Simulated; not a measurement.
# What PBE and HSE06 cost for RuGa11O18

The system is a supercell of composition RuGa11O18 with a charge of +1 per cell. A run at the HSE06 level (30 atoms, 1×1×1 shifted k mesh) needed 60 s, on 8 threads of an Intel Xeon Platinum 8488C (Sapphire Rapids), building on an earlier run. Every run below took under five minutes.

Cell: 30 atoms, edges of 9.250, 5.877 and 6.416 Å, angles of 103.3°, 103.9° and 90°, 10.96 Å³ per atom. Single points with forces, computed with an electronic-structure code. Settings: a 1×1×1 shifted k mesh; spin-polarised; total moment held. Each run used 8 threads of an Intel Xeon Platinum 8488C (Sapphire Rapids).
- PBE (plane waves to 550 eV with PAW (an earlier set)): 4.4 s; gap 0.45 eV, largest force 0.010 eV/Å, net moment 2.00 μB
- r²SCAN (plane waves to 500 eV with PAW (an earlier set)): 7.4 s; gap 0.92 eV, largest force 0.234 eV/Å, net moment 2.00 μB
- HSE06 (plane waves to 420 eV with PAW (an earlier set); started from an earlier run; also populations, field gradients and analysis of states): 60 s; gap 2.57 eV, largest force 0.293 eV/Å, net moment 2.00 μB

No ratio to PBE is drawn for r²SCAN or HSE06, since the runs differ in settings. At one k point in this cell, the results of HSE06 may be off.

The HSE06 run was launched with `dft run input.yaml --threads 8 --pin off --max-ram 18841MiB --backend cpu --events-out ev --progress --plain --runs-dir out`.

Times are wall-clock times, each measured once on a shared host, where other jobs can slow it. The program was a development build of December 2026, and later builds may differ in speed. With spin, its times can include a search for a lower state. Gaps lie between the cell's highest filled and lowest empty level on the k mesh. The 1×1×1 mesh is coarse, and a denser one would cost more. Results belong to these settings; their convergence is not shown here.
